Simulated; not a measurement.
# How long does CCSD(T) take for C16H21B?

C16H21B has 38 atoms, and is taken here with a charge of +1 and with spin multiplicity 2. A run at the CCSD(T)/STO-3G level (106 basis functions) finished in 45 s, on 8 threads of an Intel Xeon Platinum 8488C (Sapphire Rapids). Every run below took under a minute.

Neighbour distances: C–C 1.32 to 1.89 Å, B–C 1.54 to 1.57 Å, C–H 1.08 to 1.09 Å. Single points, computed with an electronic-structure code. Settings: unrestricted.
- BLYP (ANO-RCC-MB, 106 functions): 18 s on 8 threads of an Intel Xeon Platinum 8488C (Sapphire Rapids); energy −645.97328 hartree
- B3LYP (ANO-RCC-MB, 106 functions; also forces): 33 s on 8 threads of an Intel Xeon 6975P-C (Granite Rapids); energy −646.32558 hartree
- MP2 (STO-3G, 106 functions; 17 frozen orbitals): 17 s on 8 threads of an Intel Xeon Platinum 8488C (Sapphire Rapids); energy −635.57975 hartree, correlation energy −0.84023 hartree
- CCSD (STO-3G, 106 functions; 17 frozen orbitals): 38 s on 8 threads of an Intel Xeon Platinum 8488C (Sapphire Rapids); energy −635.84707 hartree, correlation energy −1.10754 hartree
- CCSD(T) (STO-3G, 106 functions; 17 frozen orbitals): 45 s on 8 threads of an Intel Xeon Platinum 8488C (Sapphire Rapids); energy −635.86559 hartree, correlation energy −1.12606 hartree

No ratio to BLYP/ANO-RCC-MB is drawn for the higher levels, since the runs differ in hardware or settings. ⟨S²⟩ of the unrestricted determinant reaches 1.45, against 0.75 for a pure spin state. MP2/STO-3G gives 75 % of the correlation energy of CCSD(T)/STO-3G.

The CCSD(T)/STO-3G run was launched with `dft run in.yaml --threads 8 --pin off --max-ram 17400MiB --events-out events.jsonl --progress --plain --runs-dir runs`.

Each time is the wall time of a single run on a host shared with other jobs, which makes it rough. The program was a development build of December 2026, and later builds may differ in speed. Unless noted, its times include a search for a lower state from other starts. Results belong to these settings; their convergence is not shown here.
